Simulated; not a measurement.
# The cost of calculations on C4H5FO

C4H5FO (SMILES C#CCOCF) has 11 atoms, and is taken here as neutral and with spin multiplicity 1. A run at the CCSD(T)/def2-TZVPP level (256 basis functions) finished in 4.1 min, on 4 threads of an Arm Neoverse V1. Every run below took under five minutes.

Neighbour distances: C–F 1.38 Å, C–O 1.37 to 1.42 Å, C–C 1.20 to 1.46 Å, C–H 1.06 to 1.10 Å. Single points, run with an electronic-structure code. Hardware for each run: 4 threads of an Arm Neoverse V1.

| Method | Basis | Energy (hartree) | Correlation energy (hartree) | HOMO–LUMO gap (eV) | Dipole (D) | Wall time | Notes |
| --- | --- | --- | --- | --- | --- | --- | --- |
| PBE-D4 | def2-TZVPP (256 functions) | −330.17455 | – | 6.11 | 1.34 | 2.6 s | also forces |
| r²SCAN-D4 | def2-TZVPP (256 functions) | −330.37437 | – | 6.64 | 1.39 | 5.5 s | also forces |
| B3LYP-D4 | def2-TZVPP (256 functions) | −330.56502 | – | 7.94 | 1.47 | 4.8 s | also forces |
| PBE0-D4 | def2-TZVPP (256 functions) | −330.18549 | – | 8.43 | – | 2.9 s |  |
| ωB97X-V | def2-TZVPP (256 functions) | −330.44247 | – | 13.08 | – | 8.0 s |  |
| B2PLYP | def2-TZVPP (256 functions) | −330.30901 | – | – | – | 6.5 s | 6 frozen orbitals |
| MP2 | def2-QZVPP (492 functions) | −329.95426 | −1.20313 | – | – | 27 s | 6 frozen orbitals |
| CCSD(T) | def2-TZVPP (256 functions) | −329.92940 | −1.19268 | – | – | 4.1 min | 6 frozen orbitals |

At the same numerical settings on the same kind of machine, r²SCAN-D4/def2-TZVPP took about 2.1 times as long as PBE-D4/def2-TZVPP, and B3LYP-D4/def2-TZVPP about 1.8 times. No ratio to PBE-D4/def2-TZVPP is drawn for the other higher levels, since the runs differ in settings.

The CCSD(T)/def2-TZVPP run was launched with `dft run in.yaml --threads 4 --pin off --events-out ev --progress --plain --max-ram 10444MiB`.

Each time is the wall time of a single run on a host shared with other jobs, which makes it rough. The times of the program are those of a development build of December 2026. Unless noted, its times include a search for a lower state from other starts. The results hold for the settings shown, and need not be converged.
